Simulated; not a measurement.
# How long does CCSD(T) take for Hf5?

Hf5 has 5 atoms, and is taken here as neutral and with spin multiplicity 1. A run at the CCSD(T)/def2-SVP level (160 basis functions) finished in 8.0 min, on 4 threads of an Arm Neoverse V2, building on an earlier run.

Neighbour distances: Hf–Hf 2.76 to 2.90 Å. Single points, computed with an electronic-structure code. Settings: no search from other starts; core potential; started from an earlier run. Each one ran with 4 threads of an Arm Neoverse V2.

| Method | Basis | Energy (hartree) | Correlation energy (hartree) | HOMO–LUMO gap (eV) | Dipole (D) | Wall time | Notes |
| --- | --- | --- | --- | --- | --- | --- | --- |
| PBE-D4 | def2-TZVP (200 functions) | −239.98686 | – | – | – | 5.5 s |  |
| r²SCAN-D4 | def2-TZVP (200 functions) | −239.91059 | – | 0.18 | – | 12 s |  |
| HSE06-D4 | def2-TZVP (200 functions) | −239.74768 | – | 0.64 | – | 11 s |  |
| PBE0-D4 | def2-TZVP (200 functions) | −239.74738 | – | 1.37 | 0.44 | 14 s | also forces |
| ωB97M-V | def2-TZVP (200 functions) | −239.32079 | – | 4.70 | – | 1.9 min |  |
| MP2 | def2-TZVP (200 functions) | −238.64813 | −1.75699 | – | – | 45 s | no frozen orbitals |
| CCSD(T) | def2-SVP (160 functions) | −238.18918 | −1.39145 | – | – | 8.0 min | no frozen orbitals |

No ratio to PBE-D4/def2-TZVP is drawn for the higher levels, because of different settings or a start from an earlier run. The T1 diagnostic reaches 0.058, so coupled cluster is less dependable here than usual.

The CCSD(T)/def2-SVP run was launched with `dft run in.yaml --threads 4 --pin off --events-out ev --progress --plain --max-ram 4787MiB`.

Times are wall-clock times, each measured once on a shared host, where other jobs can slow it. The program was a development build of December 2026, and later builds may differ in speed. The results hold for the settings shown, and need not be converged.
